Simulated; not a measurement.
# TcO3Br: results and run times by method

TcO3Br has 5 atoms, and is taken here with a charge of +1 and with spin multiplicity 2. A run at the PBE0-D4/def2-TZVP level (181 basis functions) finished in 32 s, on 2 threads of an Arm Neoverse V1, building on an earlier run. Every run below took under a minute.

Neighbour distances: Tc–Br 2.38 Å, Tc–O 1.68 Å. Single points, run with an electronic-structure code. Settings: unrestricted; no search from other starts. Each run used 2 threads of an Arm Neoverse V1.
- PBE-D4 (def2-TZVP, 181 functions; core potential; started from an earlier run): 23 s; energy −2879.91135 hartree
- r²SCAN-D4 (def2-TZVP, 181 functions; core potential; started from an earlier run): 48 s; energy −2880.37902 hartree
- PBE0-D4 (def2-TZVP, 181 functions; core potential; started from an earlier run): 32 s; energy −2879.86297 hartree
- MP2 (STO-3G, 60 functions; 26 frozen orbitals): 2.8 s; energy −6929.55038 hartree, correlation energy −0.30572 hartree

No ratio to PBE-D4/def2-TZVP is drawn for r²SCAN-D4/def2-TZVP, PBE0-D4/def2-TZVP or MP2/STO-3G, because of different settings or a start from an earlier run. ⟨S²⟩ of the unrestricted determinant reaches 2.65, against 0.75 for a pure spin state.

The PBE0-D4/def2-TZVP run was launched with `dft run in.yaml --threads 2 --pin off --events-out ev --progress --plain --max-ram 4352MiB`.

Times are wall-clock times, each measured once on a shared host, where other jobs can slow it. The program was a development build of December 2026, and later builds may differ in speed. Results belong to these settings; their convergence is not shown here.
